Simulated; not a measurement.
# CHCl2F2Ge at 4 levels of theory: results, times and hardware

CHCl2F2Ge (SMILES [F][Ge]([F])([Cl])[CH]Cl) has 7 atoms, and is taken here as neutral and with spin multiplicity 2. A run at the CCSD(T)/def2-SVP level (115 basis functions) took 84 s, on 2 threads of an Arm Neoverse V1. Every run below took under five minutes.

Neighbour distances include: Ge–Cl 2.12 Å, Ge–F 1.72 Å, Ge–C 1.90 Å, C–Cl 1.69 Å. Single points, computed with an electronic-structure code. Settings: unrestricted. Each run used 2 threads of an Arm Neoverse V1.
- PBE0 (def2-SVPD, 166 functions; also forces): 13 s; energy −3234.36101 hartree, dipole 2.61 D
- MP2 (def2-TZVPP, 239 functions; 22 frozen orbitals): 15 s; energy −3233.17024 hartree, correlation energy −1.25264 hartree
- CCSD(T) (def2-SVP, 115 functions; 22 frozen orbitals): 84 s; energy −3232.04550 hartree, correlation energy −1.01870 hartree

No ratio to PBE0/def2-SVPD is drawn for MP2/def2-TZVPP or CCSD(T)/def2-SVP, since the runs differ in settings.

Another geometry was used too. Neighbour distances include: Ge–Cl 2.08 Å, Ge–F 1.75 Å, Ge–C 1.94 Å, C–Cl 1.67 Å. Single point, computed with an electronic-structure code. Settings: def2-SVP (115 functions); unrestricted; no search from other starts. r²SCAN-D4 took 5.4 s on 2 threads of an Arm Neoverse V1. Result: energy −3234.95888 hartree.

The CCSD(T)/def2-SVP run was launched with `dft run input.yaml --threads 2 --pin off --max-ram 4350MiB --events-out events.jsonl --progress --plain --runs-dir runs`.

Times are wall-clock times, each measured once on a host shared with other jobs, which makes it rough. The program was a development build of December 2026, and later builds may differ in speed. Unless noted, its times include a search for a lower state from other starts. Results belong to these settings; their convergence is not shown here.
